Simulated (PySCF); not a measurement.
# What B97-2 and PBE0 cost for C4H10O3Si

C4H10O3Si (SMILES COC[SiH]1OCCO1) has 18 atoms, and is taken here as neutral and with spin multiplicity 1. An NMR calculation at the PBE0/pcSseg-1 level (193 basis functions) finished in 25 s in PySCF, on 1 thread of an Arm Neoverse V2.

Neighbour distances include: Si–O 1.67 Å, Si–C 1.88 Å, C–O 1.39 to 1.42 Å, C–C 1.54 Å. NMR calculations, computed with PySCF 2.14.0 (with in-house routines). Settings: pcSseg-1 (193 functions); density fitting. Hardware for each run: 1 thread of an Arm Neoverse V2.
- B97-2: 24 s; mean C shielding 118.5 ppm, mean H shielding 27.83 ppm, HOMO–LUMO gap 8.52 eV
- PBE0 (continuum solvent, benzene): 25 s; mean C shielding 118.8 ppm, mean H shielding 27.63 ppm, HOMO–LUMO gap 8.71 eV

No ratio is drawn from the two times, since the runs differ in settings.

Times are wall-clock times, each measured once on a shared host, where other jobs can slow it. The results hold for the settings shown, and need not be converged.
